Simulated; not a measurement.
The cost of calculations on Si2H2S

Si2H2S has 5 atoms, and is taken here as neutral and with spin multiplicity 1. A run at the CCSD(T)/def2-TZVPP level (154 basis functions) needed 11 s, on 2 threads of an Arm Neoverse V2. Every run below took under a minute.

Neighbour distances: Si–S 2.02 to 2.46 Å, Si–Si 2.29 Å, Si–H 1.49 to 1.53 Å. Single points, run with an electronic-structure code. Settings: def2-TZVPP (154 functions). Each run used 2 threads of an Arm Neoverse V2.

Method     Energy (hartree)  Correlation energy (hartree)  HOMO–LUMO gap (eV)  Wall time  Notes
PBE-D4     −977.91527        –                             –                   1.4 s
r²SCAN-D4  −978.29037        –                             –                   3.4 s
B3LYP-D4   −978.43556        –                             –                   2.0 s
PBE0-D4    −977.99288        –                             3.77                1.9 s
ωB97M-V    −978.30660        –                             –                   6.5 s
CCSD(T)    −976.99659        −0.45913                      –                   11 s       15 frozen orbitals

With matching settings and hardware, r²SCAN-D4 took about 2.4 times as long as PBE-D4, ωB97M-V about 4.7 times and CCSD(T) about 7.9 times.

The CCSD(T) run was launched with:
    dft run in.yaml --threads 2 --pin off --events-out ev --progress --plain --max-ram 4352MiB

Times are wall-clock times, each measured once on a shared host, where other jobs can slow it. The times of the program are those of a development build of December 2026. Unless noted, its times include a search for a lower state from other starts. Results belong to these settings; their convergence is not shown here.
